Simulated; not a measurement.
# What r²SCAN and CCSD(T) cost for C5H3FN2Se

C5H3FN2Se (SMILES Cc1nc(C#N)[se]c1F) has 12 atoms, and is taken here as neutral and with spin multiplicity 1. A run at the CCSD(T)/def2-SVP level (159 basis functions) finished in 78 s, on 4 threads of an Arm Neoverse V1. Every run below took under five minutes.

Neighbour distances include: C–Se 1.88 to 1.92 Å, C–F 1.33 Å, C–N 1.18 to 1.37 Å, C–C 1.39 to 1.50 Å. Single points, computed with an electronic-structure code. Hardware for each run: 4 threads of an Arm Neoverse V1.

| Method | Basis | Energy (hartree) | Correlation energy (hartree) | Wall time | Notes |
| --- | --- | --- | --- | --- | --- |
| MP2 | def2-TZVPP (338 functions) | −2801.05088 | −1.69858 | 17 s | 17 frozen orbitals |
| CCSD(T) | def2-SVP (159 functions) | −2800.05825 | −1.47040 | 78 s | 17 frozen orbitals |

No ratio is drawn from the two times, since the runs differ in settings.

Another geometry was used too. Neighbour distances include: C–Se 1.86 to 1.92 Å, C–F 1.33 Å, C–N 1.15 to 1.34 Å, C–C 1.37 to 1.49 Å. Single point, run with an electronic-structure code. Settings: def2-SVP (159 functions); no search from other starts. r²SCAN-D4 took 2.6 s on 4 threads of an Arm Neoverse V1. Result: energy −2802.38224 hartree.

The CCSD(T)/def2-SVP run was launched with `dft run input.yaml --threads 4 --pin off --max-ram 7830MiB --events-out events.jsonl --progress --plain --runs-dir runs`.

Times are wall-clock times, each measured once on a host shared with other jobs, which makes it rough. The program was a development build of December 2026, and later builds may differ in speed. Unless noted, its times include a search for a lower state from other starts. Results belong to these settings; their convergence is not shown here.
